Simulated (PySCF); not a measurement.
# What revPBE and ωB97X cost for BiF5

BiF5 has 6 atoms, and is taken here as neutral and with spin multiplicity 1. A run at the ωB97X level (96 basis functions) needed 4.6 s in PySCF, on 2 threads of an Arm Neoverse V2, building on an earlier run. Every run below took under ten seconds.

Neighbour distances: Bi–F 2.02 to 2.03 Å. Single points with forces, run with PySCF 2.14.0. Settings: Bi def2-SVP with ECP60, F def2-SVP (96 functions); density fitting; started from an earlier run. Each run used 2 threads of an Arm Neoverse V2.

| Method | Energy (hartree) | HOMO–LUMO gap (eV) | Dipole (D) | Wall time |
| --- | --- | --- | --- | --- |
| revPBE | −713.32001 | 2.43 | 0.23 | 3.2 s |
| M06-L | −713.49012 | 2.99 | 0.25 | 4.9 s |
| r²SCAN | −713.29725 | 2.90 | 0.24 | 5.2 s |
| ωB97X | −713.31309 | 9.77 | 0.25 | 4.6 s |

No ratio to revPBE is drawn for M06-L, r²SCAN or ωB97X, because of a start from an earlier run.

The ωB97X run was launched with `OMP_NUM_THREADS=2 python run.py`.

Times are wall-clock times, each measured once on a host shared with other jobs, which makes it rough. The results hold for the settings shown, and need not be converged.
